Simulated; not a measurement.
# Sc2S3: results and run times by method

The system is a crystal of composition Sc2S3. A relaxation of cell and atoms at the r²SCAN+rVV10 level (10 atoms, 6×6×6 k mesh) finished in 2.2 min, on 4 threads of an Arm Neoverse V1.

Starting cell: 10 atoms, space group I4/mmm, edges of 7.652 Å, angles of 139°, 139° and 59.4°, 19.09 Å³ per atom. Relaxation of cell and atoms, computed with an electronic-structure code. Further output: fields on a grid. Settings: plane waves to 500 eV with PAW; a 6×6×6 k mesh; no spin polarisation. r²SCAN+rVV10 took 2.2 min on 4 threads of an Arm Neoverse V1. Result: relaxed volume 19.64 Å³/atom, no gap.

Starting cell: 5 atoms, space group I4/mmm, edges of 5.317 Å, angles of 112.7°, 112.7° and 103.3°, 22.95 Å³ per atom. Relaxation of cell and atoms, computed with an electronic-structure code. Settings: plane waves to 420 eV with PAW; a 3×3×3 k mesh; no spin polarisation. PBE took 12 s on 1 thread of an Intel Xeon 6975P-C (Granite Rapids). Result: relaxed volume 20.32 Å³/atom, no gap.

The r²SCAN+rVV10 run was launched with `dft run input.yaml --threads 4 --pin off --max-ram 4608MiB --backend cpu --events-out ev --progress --plain --runs-dir out`.

Each time is the wall time of a single run on a shared host, where other jobs can slow it. The times of the program are those of a development build of December 2026. The 3×3×3 mesh is coarse, and a denser one would cost more. The results hold for the settings shown, and need not be converged.
